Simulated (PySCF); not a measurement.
# What LC-ωPBE and PBE0 cost for C6H10S

C6H10S (SMILES CSC1CC12CC2) has 17 atoms, and is taken here as neutral and with spin multiplicity 1. An NMR calculation at the PBE0/pcSseg-1 level (176 basis functions) took 16 s in PySCF, on 1 thread of an AMD EPYC 9R14 (Zen 4). Every run below took under a minute.

Neighbour distances: C–S 1.80 to 1.82 Å, C–C 1.48 to 1.52 Å, C–H 1.08 to 1.09 Å. NMR calculations, run with PySCF 2.14.0 (with in-house routines). Settings: density fitting.
- LC-ωPBE (6-311G**, 194 functions): 48 s on 1 thread of an Arm Neoverse V1; mean C shielding 177.6 ppm, mean H shielding 30.75 ppm, HOMO–LUMO gap 12.14 eV
- PBE0 (pcSseg-1, 176 functions; also field gradients): 16 s on 1 thread of an AMD EPYC 9R14 (Zen 4); mean C shielding 168.6 ppm, mean H shielding 30.27 ppm, HOMO–LUMO gap 7.29 eV

No cost ratio is given, since the runs differ in hardware and settings.

Each time is the wall time of a single run on a shared host, where other jobs can slow it. Results belong to these settings; their convergence is not shown here.
